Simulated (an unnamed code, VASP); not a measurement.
# Timings for AgSi: PBEsol and r²SCAN

The system is a crystal of composition AgSi. A run at the r²SCAN level (2 atoms, 11×11×11 k mesh) needed 92 s in VASP, with 1 MPI rank on an Intel Xeon Platinum 8375C (Ice Lake).

Cell: 2 atoms, space group Fm-3m, edges of 3.819 Å, angles of 60°, 19.69 Å³ per atom. Single point, run with VASP 6.6.1. Settings: plane waves to 550 eV with PAW (Ag, Si); an 11×11×11 k mesh; no spin polarisation. r²SCAN took 92 s with 1 MPI rank on an Intel Xeon Platinum 8375C (Ice Lake). Result: no gap, pressure −5.4 GPa.

The time of r²SCAN includes a first step with PBE, which took 20 s.

Another cell: 2 atoms, space group Fm-3m, edges of 3.785 Å, angles of 60°, 19.17 Å³ per atom. Single point with forces, stress, bands on a path, DOS, Bader charges, populations and fields on a grid, computed with the unnamed code. Settings: plane waves to 420 eV with PAW; an 11×11×11 k mesh; no spin polarisation; started from an earlier run. PBEsol result: no gap, pressure −6.2 GPa.

Each step of the r²SCAN run was launched with `mpirun -np 1 vasp_std > vasp.out`.

Each time is the wall time of a single run on a host shared with other jobs, which makes it rough. The unnamed code was a development build of December 2026. Results belong to these settings; their convergence is not shown here.
